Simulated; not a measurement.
# Timings for P2S4: PBE, CCSD(T) and more

P2S4 has 6 atoms, and is taken here with a charge of +1 and with spin multiplicity 2. A run at the CCSD(T)/def2-SVP level (108 basis functions) finished in 16 s, on 4 threads of an Arm Neoverse V1, building on an earlier run. Every run below took under a minute.

Neighbour distances: S–S 2.05 to 2.09 Å, P–S 2.06 Å, P–P 2.11 Å. Single points, computed with an electronic-structure code. Settings: unrestricted; no search from other starts; started from an earlier run. Each one ran with 4 threads of an Arm Neoverse V1.

| Method | Basis | Energy (hartree) | Correlation energy (hartree) | Wall time | Notes |
| --- | --- | --- | --- | --- | --- |
| PBE-D4 | def2-TZVP (222 functions) | −2274.35031 | – | 5.5 s | also forces |
| r²SCAN-D4 | def2-TZVP (222 functions) | −2275.14722 | – | 13 s |  |
| B3LYP-D4 | def2-TZVP (222 functions) | −2275.40916 | – | 13 s |  |
| PBE0-D4 | def2-TZVP (222 functions) | −2274.49679 | – | 14 s |  |
| ωB97M-V | def2-TZVP (222 functions) | −2275.16784 | – | 29 s |  |
| MP2 | def2-TZVP (222 functions) | −2272.31930 | −0.92993 | 9.5 s | 30 frozen orbitals |
| CCSD(T) | def2-SVP (108 functions) | −2271.39083 | −0.82611 | 16 s | 30 frozen orbitals |

No ratio to PBE-D4/def2-TZVP is drawn for the higher levels, since the runs differ in settings.

The CCSD(T)/def2-SVP run was launched with `dft run in.yaml --threads 4 --pin off --events-out ev --progress --plain --max-ram 4787MiB`.

Times are wall-clock times, each measured once on a host shared with other jobs, which makes it rough. The times of the program are those of a development build of December 2026. The results hold for the settings shown, and need not be converged.
